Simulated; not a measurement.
# CH5F3GeOSi: results and run times by method

CH5F3GeOSi (SMILES O[SiH]([GeH3])C(F)(F)F) has 12 atoms, and is taken here as neutral and with spin multiplicity 1. A run at the CCSD(T)/def2-SVP level (145 basis functions) took 2.0 min, on 2 threads of an Intel Xeon at 2.5 GHz (Skylake/Cascade Lake). Every run below took under five minutes.

Neighbour distances include: Ge–Si 2.39 Å, Si–O 1.67 Å, Si–C 1.94 Å, C–F 1.35 to 1.36 Å. Single points, computed with an electronic-structure code. Hardware for each run: 2 threads of an Intel Xeon at 2.5 GHz (Skylake/Cascade Lake).
- MP2 (def2-TZVPP, 315 functions; 19 frozen orbitals): 33 s; energy −2780.02504 hartree, correlation energy −1.52337 hartree
- CCSD(T) (def2-SVP, 145 functions; 19 frozen orbitals): 2.0 min; energy −2778.87167 hartree, correlation energy −1.26119 hartree

No cost ratio is given, since the runs differ in settings.

Another geometry was used too. Neighbour distances include: Ge–Si 2.33 Å, Si–O 1.61 Å, Si–C 1.93 Å, C–F 1.34 to 1.36 Å. Single point, run with an electronic-structure code. Settings: def2-SVP (145 functions); no search from other starts. r²SCAN-D4 took 6.3 s on 2 threads of an Intel Xeon at 2.5 GHz (Skylake/Cascade Lake). Result: energy −2781.51010 hartree, HOMO–LUMO gap 6.39 eV.

The CCSD(T)/def2-SVP run was launched with `dft run input.yaml --threads 2 --pin off --max-ram 5220MiB --events-out events.jsonl --progress --plain --runs-dir runs`.

Times are wall-clock times, each measured once on a shared host, where other jobs can slow it. The program was a development build of December 2026, and later builds may differ in speed. Unless noted, its times include a search for a lower state from other starts. The results hold for the settings shown, and need not be converged.
